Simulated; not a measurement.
# TaNH3O2F at 8 levels of theory: results, times and hardware

TaNH3O2F has 8 atoms, and is taken here with a charge of +1 and with spin multiplicity 2. A run at the CCSD(T)/def2-TZVPP level (222 basis functions) needed 26 s, on one NVIDIA H100 GPU and 2 threads of an AMD EPYC 7R13 (Zen 3). Every run below took under a minute.

Neighbour distances include: Ta–F 1.89 Å, Ta–O 1.72 to 1.90 Å, Ta–N 1.97 Å, O–H 0.96 Å. Single points, computed with an electronic-structure code. Settings: unrestricted; core potential.

| Method | Basis | Energy (hartree) | Correlation energy (hartree) | Wall time | Hardware | Notes |
| --- | --- | --- | --- | --- | --- | --- |
| PBE-D4 | def2-TZVPP (222 functions) | −363.62231 | – | 16 s | 2 threads, AMD EPYC 7R13 (Zen 3) |  |
| r²SCAN-D4 | def2-TZVPP (222 functions) | −363.78471 | – | 22 s | 2 threads, AMD EPYC 7R13 (Zen 3) |  |
| B3LYP-D4 | def2-TZVPP (222 functions) | −363.91097 | – | 17 s | 2 threads, AMD EPYC 7R13 (Zen 3) |  |
| PBE0-D4 | def2-TZVPP (222 functions) | −363.55198 | – | 11 s | 2 threads, AMD EPYC 7R13 (Zen 3) |  |
| ωB97M-V | def2-TZVPP (222 functions) | −363.69956 | – | 34 s | 2 threads, AMD EPYC 7R13 (Zen 3) |  |
| B2PLYP | def2-TZVPP (222 functions) | −363.59035 | – | 14 s | 2 threads, AMD EPYC 7R13 (Zen 3) | 4 frozen orbitals |
| MP2 | def2-QZVPP (399 functions) | −363.24329 | −1.44030 | 30 s | 1 × NVIDIA H100 + 2 threads, AMD EPYC 7R13 (Zen 3) | 4 frozen orbitals |
| CCSD(T) | def2-TZVPP (222 functions) | −363.14133 | −1.35321 | 26 s | 1 × NVIDIA H100 + 2 threads, AMD EPYC 7R13 (Zen 3) | 4 frozen orbitals |

No ratio to PBE-D4/def2-TZVPP is drawn for the higher levels, because of different hardware or settings or searches for a lower state.

The CCSD(T)/def2-TZVPP run was launched with `dft run in.yaml --threads 2 --pin off --events-out ev --progress --plain --max-ram 22528MiB --backend cuda --devices 0, --max-vram 18GiB`.

Times are wall-clock times, each measured once on a host shared with other jobs, which makes it rough. Other jobs may have used the GPU too. The program was a development build of December 2026, and later builds may differ in speed. Unless noted, its times include a search for a lower state from other starts. Results belong to these settings; their convergence is not shown here.
